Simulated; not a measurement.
# The cost of calculations on Th2Ru6C5

The system is a periodic cell of composition Th2Ru6C5. A run at the r²SCAN level (26 atoms, 4×4×8 k mesh) needed 8.9 min, on 1 thread of an Intel Xeon Platinum 8175M (Skylake).

Starting cell: 26 atoms, space group P4/mbm, edges of 9.113, 9.113 and 4.186 Å, angles of 90°, 13.37 Å³ per atom. Relaxation of the atoms, run with an electronic-structure code. Further output: populations, fields on a grid and field gradients. Settings: plane waves to 420 eV with PAW; a 4×4×8 k mesh; no spin polarisation. PBE took 17 min on 1 thread of an Intel Xeon Platinum 8175M (Skylake). Result: no gap.

Cell: 26 atoms, space group P4/mbm, edges of 9.113, 9.113 and 4.186 Å, angles of 90°, 13.37 Å³ per atom. Single point with forces, stress, populations, fields on a grid and field gradients, computed with an electronic-structure code. Settings: plane waves to 500 eV with PAW; a 4×4×8 k mesh; no spin polarisation. r²SCAN took 8.9 min on 1 thread of an Intel Xeon Platinum 8175M (Skylake). Result: no gap, pressure −1.0 GPa, largest force 0.014 eV/Å.

The r²SCAN run was launched with `dft run input.yaml --threads 1 --pin off --max-ram 3072MiB --backend cpu --events-out ev --progress --plain --runs-dir out`.

Times are wall-clock times, each measured once on a shared host, where other jobs can slow it. The times of the program are those of a development build of December 2026. Results belong to these settings; their convergence is not shown here.
